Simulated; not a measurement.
# How long does CCSD(T) take for C5H4OS2?

C5H4OS2 (SMILES Oc1csccc1=S) has 12 atoms, and is taken here as neutral and with spin multiplicity 1. A run at the CCSD(T)/def2-SVP level (140 basis functions) needed 22 s, on 4 threads of an Arm Neoverse V2. Every run below took under a minute.

Neighbour distances include: C–S 1.68 to 1.71 Å, C–O 1.32 Å, C–C 1.37 to 1.46 Å, O–H 1.01 Å. Single points, computed with an electronic-structure code. Hardware for each run: 4 threads of an Arm Neoverse V2.
- MP2 (def2-TZVPP, 326 functions; 16 frozen orbitals): 8.7 s; energy −1063.05153 hartree, correlation energy −1.37342 hartree
- CCSD(T) (def2-SVP, 140 functions; 16 frozen orbitals): 22 s; energy −1062.28327 hartree, correlation energy −1.19044 hartree

No cost ratio is given, since the runs differ in settings.

Another geometry was used too. Neighbour distances include: C–S 1.67 to 1.72 Å, C–O 1.34 Å, C–C 1.35 to 1.45 Å, O–H 0.99 Å. Single point, computed with an electronic-structure code. Settings: def2-SVP (140 functions); no search from other starts. r²SCAN-D4 took 1.8 s on 4 threads of an Arm Neoverse V2. Result: energy −1063.89239 hartree.

The CCSD(T)/def2-SVP run was launched with `dft run input.yaml --threads 4 --pin off --max-ram 7830MiB --events-out events.jsonl --progress --plain --runs-dir runs`.

Times are wall-clock times, each measured once on a host shared with other jobs, which makes it rough. The times of the program are those of a development build of December 2026. Unless noted, its times include a search for a lower state from other starts. The results hold for the settings shown, and need not be converged.
